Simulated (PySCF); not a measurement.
# C6H13B at 2 levels of theory: results, times and hardware

C6H13B (SMILES CC1BCC(C)C1) has 20 atoms, and is taken here as neutral and with spin multiplicity 1. An NMR calculation at the PBE0/pcSseg-1 level (184 basis functions) finished in 40 s in PySCF, on 1 thread of an Arm Neoverse N1. Every run below took under a minute.

Neighbour distances: C–C 1.53 to 1.54 Å, B–C 1.57 to 1.58 Å, C–H 1.09 to 1.10 Å, B–H 1.17 Å. NMR calculations with field gradients, computed with PySCF 2.14.0 (with in-house routines). Settings: pcSseg-1 (184 functions); density fitting. Each run used 1 thread of an Arm Neoverse N1.

| Method | Mean C shielding (ppm) | Mean H shielding (ppm) | HOMO–LUMO gap (eV) | Wall time |
| --- | --- | --- | --- | --- |
| PBE0 | 151.9 | 29.77 | 7.18 | 40 s |
| X3LYP | 146.0 | 29.88 | 6.89 | 40 s |

No cost ratio is given, since the runs differ in settings.

Times are wall-clock times, each measured once on a host shared with other jobs, which makes it rough. The results hold for the settings shown, and need not be converged.
